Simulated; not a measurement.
C6H9NO at 3 levels of theory: results, times and hardware

C6H9NO (SMILES C=COC1CC=C1N) has 17 atoms, and is taken here as neutral and with spin multiplicity 1. A run at the CCSD(T)/def2-SVP level (157 basis functions) needed 2.5 min, on 2 threads of an Intel Xeon at 2.5 GHz (Skylake/Cascade Lake).

Neighbour distances include: C–O 1.34 to 1.41 Å, C–N 1.37 Å, C–C 1.34 to 1.55 Å, N–H 1.01 Å. Single points, computed with an electronic-structure code. Each run used 2 threads of an Intel Xeon at 2.5 GHz (Skylake/Cascade Lake).

Method   Basis                       Energy (hartree)  Correlation energy (hartree)  Wall time  Notes
MP2      def2-TZVPP (374 functions)  −363.22601        −1.41670                      50 s       8 frozen orbitals
CCSD(T)  def2-SVP (157 functions)    −362.65809        −1.25955                      2.5 min    8 frozen orbitals

No cost ratio is given, since the runs differ in settings.

Another geometry was used too. Neighbour distances include: C–O 1.36 to 1.41 Å, C–N 1.37 Å, C–C 1.32 to 1.55 Å, N–H 1.01 Å. Single point, computed with an electronic-structure code. Settings: def2-SVP (157 functions); no search from other starts. r²SCAN-D4 took 7.8 s on 2 threads of an Intel Xeon at 2.5 GHz (Skylake/Cascade Lake). Result: energy −363.46459 hartree, HOMO–LUMO gap 4.91 eV.

The CCSD(T)/def2-SVP run was launched with:
    dft run input.yaml --threads 2 --pin off --max-ram 5220MiB --events-out events.jsonl --progress --plain --runs-dir runs

Times are wall-clock times, each measured once on a shared host, where other jobs can slow it. The program was a development build of December 2026, and later builds may differ in speed. Unless noted, its times include a search for a lower state from other starts. Results belong to these settings; their convergence is not shown here.
